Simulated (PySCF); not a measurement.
# How long does PBE0 take for C2H7B2NO2?

C2H7B2NO2 (SMILES [BH3-][N+]#CCB(O)O) has 14 atoms, and is taken here as neutral and with spin multiplicity 1. An NMR calculation at the PBE0/6-31G* level (112 basis functions) finished in 26 s in PySCF, on 1 thread of an Intel Xeon Platinum 8259CL (Cascade Lake). Every run below took under a minute.

Neighbour distances include: C–N 1.15 Å, B–O 1.34 to 1.35 Å, B–N 1.47 Å, C–C 1.43 Å. NMR calculations, computed with PySCF 2.14.0 (with in-house routines). Settings: 6-31G* (112 functions); density fitting. Each one ran with 1 thread of an Intel Xeon Platinum 8259CL (Cascade Lake).
- B97-D: 27 s; mean C shielding 142.0 ppm, mean H shielding 30.12 ppm, HOMO–LUMO gap 4.97 eV
- PBE0: 26 s; mean C shielding 143.5 ppm, mean H shielding 29.95 ppm, HOMO–LUMO gap 7.08 eV

No ratio is drawn from the two times, since the runs differ in settings.

Each time is the wall time of a single run on a host shared with other jobs, which makes it rough. The results hold for the settings shown, and need not be converged.
